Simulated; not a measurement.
The cost of calculations on LiSbH2

LiSbH2 has 4 atoms, and is taken here as neutral and with spin multiplicity 1. A run at the r²SCAN-D4/def2-SVP level (45 basis functions) needed 0.78 s, on 1 thread of an Intel Xeon 6975P-C (Granite Rapids).

Neighbour distances: Li–Sb 2.70 Å, Sb–H 1.76 Å, Li–H 1.38 Å. Single points, computed with an electronic-structure code. Each one ran with 1 thread of an Intel Xeon 6975P-C (Granite Rapids).

Method     Basis                    Energy (hartree)  Wall time  Notes
r²SCAN-D4  def2-SVP (45 functions)  −248.92120        0.78 s     no search from other starts; core potential
HF         STO-3G (34 functions)    −6259.77009       0.20 s

No cost ratio is given, since the runs differ in settings.

The r²SCAN-D4/def2-SVP run was launched with:
    dft run input.yaml --threads 1 --pin off --max-ram 2610MiB --events-out events.jsonl --progress --plain --runs-dir runs

Each time is the wall time of a single run on a shared host, where other jobs can slow it. The times of the program are those of a development build of December 2026. Unless noted, its times include a search for a lower state from other starts. The results hold for the settings shown, and need not be converged.
